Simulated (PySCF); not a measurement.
The cost of calculations on C15H10O5

C15H10O5 (SMILES O=c1cc(-c2ccc(O)cc2)oc2cc(O)cc(O)c12) has 30 atoms, and is taken here as neutral and with spin multiplicity 1. An NMR calculation at the B3LYP/pcSseg-1 level (390 basis functions) finished in 4.8 min in PySCF, on 1 thread of an Intel Xeon at 2.3 GHz. Every run below took under ten minutes.

Neighbour distances: C–O 1.24 to 1.36 Å, C–C 1.36 to 1.46 Å, O–H 0.97 to 1.00 Å, C–H 1.08 Å. NMR calculations, run with PySCF 2.14.0 (with in-house routines). Settings: pcSseg-1 (390 functions); density fitting. Each one ran with 1 thread of an Intel Xeon at 2.3 GHz.

Method  Mean C shielding (ppm)  Mean H shielding (ppm)  HOMO–LUMO gap (eV)  Wall time  Notes
PBE     46.5                    24.53                   2.86                5.7 min
B3LYP   42.2                    24.68                   4.26                4.8 min
PBE0    48.2                    24.45                   4.62                5.3 min    also fields on a grid

At the same numerical settings on the same kind of machine, B3LYP took about 0.84 times as long as PBE. A ratio under one can come from fewer iterations or a quieter host. No ratio to PBE is drawn for PBE0, since the runs differ in settings.

Each time is the wall time of a single run on a shared host, where other jobs can slow it. Results belong to these settings; their convergence is not shown here.
